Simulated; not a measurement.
What PBE and r²SCAN cost for LiGdSe2

The system is a crystal of composition LiGdSe2. A relaxation of cell and atoms at the r²SCAN level (8 atoms, 6×6×6 k mesh) needed 1.8 min, on 8 threads of an Arm Neoverse V2. Every run below took under five minutes.

Starting cell: 8 atoms, space group I4_1/amd, edges of 7.112 Å, angles of 132.1°, 132.1° and 70.1°, 24.28 Å³ per atom. Relaxations of cell and atoms, computed with an electronic-structure code. Further output: populations. Settings: a 6×6×6 k mesh; spin-polarised.

Method    Basis        Relaxed volume (Å³/atom)  Gap (eV)  Net moment (μB)  Wall time  Hardware                    Notes
PBE+U     PAW, 420 eV  24.18                     1.27      14.00            47 s       8 threads, Arm Neoverse V2  U = 6 eV on Gd; also fields on a grid
PBEsol+U  PAW, 420 eV  23.08                     1.08      14.00            51 s       8 threads, Arm Neoverse V1  U = 6 eV on Gd; also fields on a grid
r²SCAN    PAW, 500 eV  23.97                     1.66      14.00            1.8 min    8 threads, Arm Neoverse V2

No ratio to PBE+U is drawn for r²SCAN, since the runs differ in settings.

The r²SCAN run was launched with:
    dft run input.yaml --threads 8 --pin off --max-ram 14336MiB --backend cpu --events-out ev --progress --plain --runs-dir out

Each time is the wall time of a single run on a shared host, where other jobs can slow it. The times of the program are those of a development build of December 2026. Gaps are read on the k mesh, which can miss the band edges. Some runs may not have reached the lowest state. The results hold for the settings shown, and need not be converged.
